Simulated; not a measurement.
CHB3: results and run times by method

CHB3 (SMILES [B]C1=BB1) has 5 atoms, and is taken here as neutral and with spin multiplicity 1. A run at the r²SCAN-D4/def2-SVP level (61 basis functions) took 0.96 s, on 1 thread of an Arm Neoverse V2. Every run below took under ten seconds.

Neighbour distances: B–C 1.44 to 1.58 Å, B–B 1.51 Å, B–H 1.16 Å. Single points, run with an electronic-structure code. Each run used 1 thread of an Arm Neoverse V2.

Method     Basis                    Energy (hartree)  HOMO–LUMO gap (eV)  Wall time  Notes
r²SCAN-D4  def2-SVP (61 functions)  −112.83033        0.67                0.96 s     no search from other starts
HF         STO-3G (21 functions)    −110.76590        –                   0.08 s

No cost ratio is given, since the runs differ in settings.

The r²SCAN-D4/def2-SVP run was launched with:
    dft run input.yaml --threads 1 --pin off --max-ram 2610MiB --events-out events.jsonl --progress --plain --runs-dir runs

Each time is the wall time of a single run on a host shared with other jobs, which makes it rough. The program was a development build of December 2026, and later builds may differ in speed. Unless noted, its times include a search for a lower state from other starts. Results belong to these settings; their convergence is not shown here.
